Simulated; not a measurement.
# Timings for LiGeH3S: PBE, CCSD(T) and more

LiGeH3S has 6 atoms, and is taken here as neutral and with spin multiplicity 1. A run at the CCSD(T)/def2-TZVPP level (151 basis functions) finished in 23 s, on 2 threads of an Arm Neoverse V1.

Neighbour distances include: Ge–S 2.15 Å, Li–Ge 2.64 Å, Li–S 2.19 Å, Ge–H 1.72 Å. No bond of normal length joins LiGeHS and H2, which come within 2.01 Å. Single points, computed with an electronic-structure code. Settings: def2-TZVPP (151 functions). Each one ran with 2 threads of an Arm Neoverse V1.

| Method | Energy (hartree) | Correlation energy (hartree) | HOMO–LUMO gap (eV) | Wall time | Notes |
| --- | --- | --- | --- | --- | --- |
| PBE-D4 | −2484.06314 | – | – | 1.7 s |  |
| r²SCAN-D4 | −2484.52868 | – | – | 3.5 s |  |
| B3LYP-D4 | −2484.65901 | – | – | 2.3 s |  |
| PBE0-D4 | −2484.14963 | – | 4.20 | 2.0 s |  |
| ωB97M-V | −2484.41502 | – | – | 8.5 s |  |
| CCSD(T) | −2482.67799 | −0.53854 | – | 23 s | 14 frozen orbitals |

At the same numerical settings on the same kind of machine, r²SCAN-D4 took about 2.1 times as long as PBE-D4, ωB97M-V about 5.0 times and CCSD(T) about 13 times.

The CCSD(T) run was launched with `dft run in.yaml --threads 2 --pin off --events-out ev --progress --plain --max-ram 4352MiB`.

Times are wall-clock times, each measured once on a shared host, where other jobs can slow it. The program was a development build of December 2026, and later builds may differ in speed. Unless noted, its times include a search for a lower state from other starts. Results belong to these settings; their convergence is not shown here.
